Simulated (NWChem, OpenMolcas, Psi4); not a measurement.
What PBE cost for AlOClF

AlOClF (SMILES [O][Al]([F])[Cl]) has 4 atoms, and is taken here as neutral and with spin multiplicity 4, which need not be its ground state.

Neighbour distances: Al–Cl 2.06 Å, Al–F 1.63 Å, Al–O 1.72 Å. Single points, computed with Psi4 1.11. Settings: 6-311+G** (104 functions); unrestricted.

Method   Energy (hartree)  Dipole (D)  Notes
PBE      −877.15873        1.78        also forces
r²SCAN   −877.51325        1.95        also forces
ωB97M-V  −877.54762        2.51
B2PLYP   −877.24138        –           12 frozen orbitals; density fitting for correlation

No ratio to PBE is drawn for r²SCAN, ωB97M-V or B2PLYP, since the runs differ in hardware or settings.

The geometry is the same as above. Single points, run with NWChem 7.3.0. Settings: 6-311+G** (104 functions); unrestricted. Each run used 1 thread of an AMD EPYC 9R45 (Zen 5).

Method  Energy (hartree)  Correlation energy (hartree)  Dipole (D)  Notes
HF      −875.70902        –                             4.03
B3LYP   −877.67755        –                             2.10
MP2     −876.22629        −0.51727                      –           12 frozen orbitals

No ratio to HF is drawn for B3LYP or MP2, since the runs differ in settings.

The geometry is the same as above. Single points, computed with OpenMolcas 26.06. Settings: 6-311+G** (104 functions); unrestricted. Hardware for each run: 1 thread of an Intel Xeon 6975P-C (Granite Rapids).

Method  Energy (hartree)  Dipole (D)  Wall time
PBE     −877.15873        1.78        40 s
r²SCAN  −877.51336        1.96        59 s
HF      −875.70902        4.03        29 s
B3LYP   −877.67755        2.10        47 s

At the same numerical settings on the same kind of machine, r²SCAN took about 1.5 times as long as PBE, and B3LYP about 1.2 times.

The MP2 run was launched with:
    nwchem test.nw > test.out

Each time is the wall time of a single run on a host shared with other jobs, which makes it rough. The results hold for the settings shown, and need not be converged.
